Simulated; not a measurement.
# Timings for LiAlGeSiH2: HF and r²SCAN

LiAlGeSiH2 has 6 atoms, and is taken here as neutral and with spin multiplicity 1. A run at the r²SCAN-D4/def2-SVP level (87 basis functions) finished in 1.9 s, on 2 threads of an Arm Neoverse V1. Every run below took under ten seconds.

Neighbour distances include: Ge–Si 2.28 Å, Al–Ge 2.40 Å, Al–Si 2.50 Å, Li–Si 2.53 Å. Single points, computed with an electronic-structure code. Hardware for each run: 2 threads of an Arm Neoverse V1.
- r²SCAN-D4 (def2-SVP, 87 functions; no search from other starts): 1.9 s; energy −2617.12241 hartree
- HF (STO-3G, 43 functions): 0.50 s; energy −2584.76118 hartree

No ratio is drawn from the two times, since the runs differ in settings.

The r²SCAN-D4/def2-SVP run was launched with `dft run input.yaml --threads 2 --pin off --max-ram 4350MiB --events-out events.jsonl --progress --plain --runs-dir runs`.

Times are wall-clock times, each measured once on a host shared with other jobs, which makes it rough. The program was a development build of December 2026, and later builds may differ in speed. Unless noted, its times include a search for a lower state from other starts. The results hold for the settings shown, and need not be converged.
